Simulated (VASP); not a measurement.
# Timings for U4Re7Si6: PBE and r²SCAN

The system is a crystal of composition U4Re7Si6. A run at the r²SCAN level (17 atoms, 6×6×6 k mesh) finished in 46 min in VASP, with 8 MPI ranks on an Intel Xeon 6975P-C (Granite Rapids).

Cell: 17 atoms, space group Im-3m, edges of 7.122 Å, angles of 109.5°, 16.36 Å³ per atom. Single points with forces, stress and populations, computed with VASP 6.6.1. Settings: a 6×6×6 k mesh; spin-polarised.
- PBE (plane waves to 600 eV with PAW (Re, Si, U)): 17 min with 4 MPI ranks on an Intel Xeon Platinum 8488C (Sapphire Rapids); no gap, pressure 1.9 GPa, largest force 0.020 eV/Å, net moment 0.22 μB
- r²SCAN (plane waves to 800 eV with PAW (Re, Si, U); also field gradients): 46 min with 8 MPI ranks on an Intel Xeon 6975P-C (Granite Rapids); no gap, pressure 0.0 GPa, largest force 0.203 eV/Å, net moment 2.28 μB

No ratio is drawn from the two times, since the runs differ in hardware and settings. The time of r²SCAN includes a first step with PBE, which took 16 min.

Each step of the r²SCAN run was launched with `mpirun -np 8 vasp_std > vasp.out`.

Each time is the wall time of a single run on a host shared with other jobs, which makes it rough. Some runs may not have reached the lowest state. Results belong to these settings; their convergence is not shown here.
